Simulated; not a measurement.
# Zn3H12Te3: results and run times by method

Zn3H12Te3 has 18 atoms, and is taken here as neutral and with spin multiplicity 3, which need not be its ground state. A run at the PBE0-D4/def2-SVP level (231 basis functions) finished in 36 s, on 4 threads of an Arm Neoverse V1. Every run below took under a minute.

Neighbour distances: Zn–Te 3.13 Å, Te–H 1.68 Å, Zn–H 1.56 to 1.57 Å. Single points, run with an electronic-structure code. Settings: def2-SVP (231 functions); unrestricted; no search from other starts; core potential. Each run used 4 threads of an Arm Neoverse V1.

| Method | Energy (hartree) | Wall time | Notes |
| --- | --- | --- | --- |
| PBE-D4 | −6147.54252 | 31 s | started from an earlier run |
| PBE0-D4 | −6147.67215 | 36 s |  |

No ratio is drawn from the two times, since the runs differ in settings.

The PBE0-D4 run was launched with `dft run in.yaml --threads 4 --pin off --events-out ev --progress --plain --max-ram 6963MiB`.

Times are wall-clock times, each measured once on a host shared with other jobs, which makes it rough. The times of the program are those of a development build of December 2026. The results hold for the settings shown, and need not be converged.
